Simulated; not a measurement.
# CH2NS at 6 levels of theory: results, times and hardware

CH2NS (SMILES N[C-]=S) has 5 atoms, and is taken here with a charge of −1 and with spin multiplicity 1. A run at the CCSD(T)/def2-TZVPPD level (159 basis functions) needed 18 s, on 2 threads of an Arm Neoverse V2. Every run below took under a minute.

Neighbour distances: C–S 1.69 Å, C–N 1.34 Å, N–H 1.01 to 1.03 Å. Single points, computed with an electronic-structure code. Settings: def2-TZVPPD (159 functions). Each run used 2 threads of an Arm Neoverse V2.

| Method | Energy (hartree) | Correlation energy (hartree) | HOMO–LUMO gap (eV) | Wall time | Notes |
| --- | --- | --- | --- | --- | --- |
| PBE-D4 | −492.01040 | – | – | 1.7 s |  |
| r²SCAN-D4 | −492.20505 | – | – | 3.1 s |  |
| B3LYP-D4 | −492.31438 | – | – | 2.2 s |  |
| PBE0-D4 | −492.03774 | – | 3.73 | 1.6 s |  |
| ωB97M-V | −492.23043 | – | – | 5.5 s |  |
| CCSD(T) | −491.62074 | −0.60130 | – | 18 s | 7 frozen orbitals |

With matching settings and hardware, r²SCAN-D4 took about 1.8 times as long as PBE-D4, ωB97M-V about 3.2 times and CCSD(T) about 10 times. The highest filled level lies above zero in at least one run, where the extra charge is then held only by the finite basis.

The CCSD(T) run was launched with `dft run in.yaml --threads 2 --pin off --events-out ev --progress --plain --max-ram 4352MiB`.

Each time is the wall time of a single run on a host shared with other jobs, which makes it rough. The times of the program are those of a development build of December 2026. Unless noted, its times include a search for a lower state from other starts. The results hold for the settings shown, and need not be converged.
